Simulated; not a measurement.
# C5H10OSi: results and run times by method

C5H10OSi (SMILES C=C([SiH3])C=COC) has 17 atoms, and is taken here as neutral and with spin multiplicity 1. A run at the r²SCAN-D4/def2-SVP level (152 basis functions) finished in 6.0 s, on 2 threads of an Intel Xeon at 2.5 GHz (Skylake/Cascade Lake).

Neighbour distances include: Si–C 1.89 Å, C–O 1.36 to 1.41 Å, C–C 1.33 to 1.45 Å, Si–H 1.46 to 1.47 Å. Single points, run with an electronic-structure code. Each one ran with 2 threads of an Intel Xeon at 2.5 GHz (Skylake/Cascade Lake).

| Method | Basis | Energy (hartree) | HOMO–LUMO gap (eV) | Wall time | Notes |
| --- | --- | --- | --- | --- | --- |
| r²SCAN-D4 | def2-SVP (152 functions) | −560.72377 | 3.87 | 6.0 s | no search from other starts |
| HF | STO-3G (49 functions) | −552.21884 | – | 0.73 s |  |

No ratio is drawn from the two times, since the runs differ in settings.

The r²SCAN-D4/def2-SVP run was launched with `dft run input.yaml --threads 2 --pin off --max-ram 5220MiB --events-out events.jsonl --progress --plain --runs-dir runs`.

Times are wall-clock times, each measured once on a host shared with other jobs, which makes it rough. The times of the program are those of a development build of December 2026. Unless noted, its times include a search for a lower state from other starts. The results hold for the settings shown, and need not be converged.
